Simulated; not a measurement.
# The cost of calculations on CBrISi

CBrISi (SMILES [Si]=C(Br)I) has 4 atoms, and is taken here as neutral and with spin multiplicity 3, which need not be its ground state. A run at the CCSD(T)/def2-SVP level (90 basis functions) took 26 s, on 1 thread of an Intel Xeon 6975P-C (Granite Rapids). Every run below took under a minute.

Neighbour distances: C–I 2.10 Å, C–Br 1.87 Å, Si–C 1.86 Å. Single points, run with an electronic-structure code. Settings: unrestricted; core potential. Each run used 1 thread of an Intel Xeon 6975P-C (Granite Rapids).
- MP2 (def2-TZVPP, 171 functions; 19 frozen orbitals): 23 s; energy −3196.77297 hartree, correlation energy −0.98606 hartree
- CCSD(T) (def2-SVP, 90 functions; 19 frozen orbitals): 26 s; energy −3195.88570 hartree, correlation energy −0.57099 hartree

No ratio is drawn from the two times, since the runs differ in settings.

Another geometry was used too. Neighbour distances: C–I 2.20 Å, C–Br 1.89 Å, Si–C 1.87 Å. Single point, computed with an electronic-structure code. Settings: def2-SVP (90 functions); unrestricted; no search from other starts; core potential. r²SCAN-D4 took 2.8 s on 1 thread of an Intel Xeon 6975P-C (Granite Rapids). Result: energy −3198.95855 hartree.

The CCSD(T)/def2-SVP run was launched with `dft run input.yaml --threads 1 --pin off --max-ram 2610MiB --events-out events.jsonl --progress --plain --runs-dir runs`.

Each time is the wall time of a single run on a shared host, where other jobs can slow it. The times of the program are those of a development build of December 2026. Unless noted, its times include a search for a lower state from other starts. Results belong to these settings; their convergence is not shown here.
